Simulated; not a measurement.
# The cost of calculations on ZnH2SO

ZnH2SO has 5 atoms, and is taken here as neutral and with spin multiplicity 1. A run at the CCSD(T)/def2-TZVPP level (165 basis functions) finished in 49 s, on 2 threads of an Arm Neoverse V1. Every run below took under a minute.

Neighbour distances include: Zn–S 2.74 Å, Zn–O 1.82 Å, S–O 1.65 Å, Zn–H 1.51 Å. Single points, run with an electronic-structure code. Settings: def2-TZVPP (165 functions). Each run used 2 threads of an Arm Neoverse V1.

| Method | Energy (hartree) | Correlation energy (hartree) | HOMO–LUMO gap (eV) | Wall time | Notes |
| --- | --- | --- | --- | --- | --- |
| PBE-D4 | −2253.52582 | – | – | 2.2 s |  |
| r²SCAN-D4 | −2253.96057 | – | – | 5.5 s |  |
| B3LYP-D4 | −2254.11305 | – | – | 2.8 s |  |
| PBE0-D4 | −2253.56895 | – | 5.40 | 3.0 s |  |
| ωB97M-V | −2253.89401 | – | – | 11 s |  |
| CCSD(T) | −2252.31148 | −0.93590 | – | 49 s | 15 frozen orbitals |

On like hardware and at like settings, r²SCAN-D4 took about 2.5 times as long as PBE-D4, ωB97M-V about 4.8 times and CCSD(T) about 22 times.

The CCSD(T) run was launched with `dft run in.yaml --threads 2 --pin off --events-out ev --progress --plain --max-ram 4352MiB`.

Times are wall-clock times, each measured once on a shared host, where other jobs can slow it. The program was a development build of December 2026, and later builds may differ in speed. Unless noted, its times include a search for a lower state from other starts. The results hold for the settings shown, and need not be converged.
